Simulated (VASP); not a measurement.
Timings for HfSnTe4: PBE, r²SCAN and more

The system is a crystal of composition HfSnTe4. A run at the r²SCAN level (6 atoms, 12×12×4 k mesh) finished in 25 min in VASP, with 1 MPI rank on an Intel Xeon.

Cell: 6 atoms, space group P-3m1, edges of 4.064, 4.064 and 14.470 Å, angles of 90°, 90° and 120°, 34.49 Å³ per atom. Single points with forces and stress, run with VASP 6.6.1. Settings: a 12×12×4 k mesh; no spin polarisation.

Method  Basis                          Gap (eV)  Pressure (GPa)  Largest force (eV/Å)  Wall time  Hardware                      Notes
LDA     PAW (Hf_pv, Sn_d, Te), 500 eV  none      −3.6            0.431                 5.3 min    1 MPI rank, AMD EPYC (Zen 5)
PBE     PAW (Hf_pv, Sn_d, Te), 500 eV  none      −0.1            0.030                 5.6 min    1 MPI rank, AMD EPYC (Zen 5)
r²SCAN  PAW (Hf_pv, Sn_d, Te), 550 eV  none      −0.9            0.261                 25 min     1 MPI rank, Intel Xeon        also fields on a grid

No ratio to PBE is drawn for r²SCAN, since the runs differ in hardware and settings. The time of r²SCAN includes a first step with PBE, which took 5.4 min.

Each step of the r²SCAN run was launched with:
    mpirun -np 1 vasp_std > vasp.out

Each time is the wall time of a single run on a host shared with other jobs, which makes it rough. The results hold for the settings shown, and need not be converged.
